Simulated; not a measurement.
# What PBE0 and CCSD(T) cost for InBHOF

InBHOF (SMILES F[B]1[O][InH]1) has 5 atoms, and is taken here as neutral and with spin multiplicity 1. A run at the CCSD(T)/def2-TZVPP level (157 basis functions) needed 2.0 min, on 1 thread of an Intel Xeon at 2.5 GHz (Skylake/Cascade Lake). Every run below took under five minutes.

Neighbour distances include: In–O 2.48 Å, In–B 2.31 Å, B–F 1.32 Å, B–O 1.27 Å. Single points, run with an electronic-structure code. Settings: core potential. Each run used 1 thread of an Intel Xeon at 2.5 GHz (Skylake/Cascade Lake).
- PBE0 (def2-TZVPD, 182 functions; also forces): 16 s; energy −390.60863 hartree, HOMO–LUMO gap 4.48 eV, dipole 3.19 D
- CCSD(T) (def2-TZVPP, 157 functions; 7 frozen orbitals): 2.0 min; energy −389.82619 hartree, correlation energy −0.89335 hartree

No cost ratio is given, since the runs differ in settings.

The CCSD(T)/def2-TZVPP run was launched with `dft run input.yaml --threads 1 --pin off --max-ram 2610MiB --events-out events.jsonl --progress --plain --runs-dir runs`.

Times are wall-clock times, each measured once on a host shared with other jobs, which makes it rough. The program was a development build of December 2026, and later builds may differ in speed. Unless noted, its times include a search for a lower state from other starts. The results hold for the settings shown, and need not be converged.
